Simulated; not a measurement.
# The cost of calculations on BeAl47N48

The system is a supercell of composition BeAl47N48 with a charge of +1 per cell. A relaxation of the atoms at the HSE06 level (96 atoms, 1×1×1 shifted k mesh) took 69 s, on one NVIDIA GB200 GPU and 8 threads of an Arm Neoverse V2.

Starting cell: 96 atoms, edges of 9.341, 10.787 and 9.967 Å, angles of 90°, 10.46 Å³ per atom. Relaxation of the atoms, run with an electronic-structure code. Further output: populations and analysis of states. Settings: plane waves to 420 eV with PAW; a 1×1×1 shifted k mesh; spin-polarised; symmetry off. HSE06 took 69 s on one NVIDIA GB200 GPU and 8 threads of an Arm Neoverse V2. Result: gap 1.41 eV, net moment 2.00 μB.

At one k point in this cell, the results of HSE06 may be off.

Starting cell: 96 atoms, edges of 9.341, 10.787 and 9.967 Å, angles of 90°, 10.46 Å³ per atom. Its atoms' positions may differ from those above. Relaxation of the atoms, run with an electronic-structure code. Further output: populations. Settings: plane waves to 420 eV with PAW; a 1×1×1 shifted k mesh; spin-polarised; symmetry off. PBEsol took 6.1 s on one NVIDIA GB200 GPU and 8 threads of an Arm Neoverse V2. Result: gap 0.04 eV, net moment 1.71 μB.

The HSE06 run was launched with `dft run in.yaml --threads 8 --pin off --max-ram 118750MiB --runs-dir r --events-out ev --progress --plain --backend cuda --devices 0, --max-vram 170GiB`.

Times are wall-clock times, each measured once on a shared host, where other jobs can slow it. Other jobs may have used the GPU too. The program was a development build of December 2026, and later builds may differ in speed. With spin, its times can include a search for a lower state. Gaps lie between the cell's highest filled and lowest empty level on the k mesh. The results hold for the settings shown, and need not be converged.
